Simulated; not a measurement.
# What HF and r²SCAN cost for C2H6CaSn

C2H6CaSn has 10 atoms, and is taken here as neutral and with spin multiplicity 1. A run at the r²SCAN-D4/def2-SVP level (108 basis functions) needed 3.3 s, on 2 threads of an Arm Neoverse V1.

Neighbour distances include: Ca–Sn 3.03 Å, Sn–C 2.25 Å, Ca–C 2.77 Å, C–C 1.51 Å. Single points, computed with an electronic-structure code. Each run used 2 threads of an Arm Neoverse V1.
- r²SCAN-D4 (def2-SVP, 108 functions; no search from other starts; core potential): 3.3 s; energy −971.46962 hartree
- HF (STO-3G, 56 functions): 0.54 s; energy −6711.35852 hartree

No ratio is drawn from the two times, since the runs differ in settings.

The r²SCAN-D4/def2-SVP run was launched with `dft run input.yaml --threads 2 --pin off --max-ram 4350MiB --events-out events.jsonl --progress --plain --runs-dir runs`.

Each time is the wall time of a single run on a shared host, where other jobs can slow it. The program was a development build of December 2026, and later builds may differ in speed. Unless noted, its times include a search for a lower state from other starts. The results hold for the settings shown, and need not be converged.
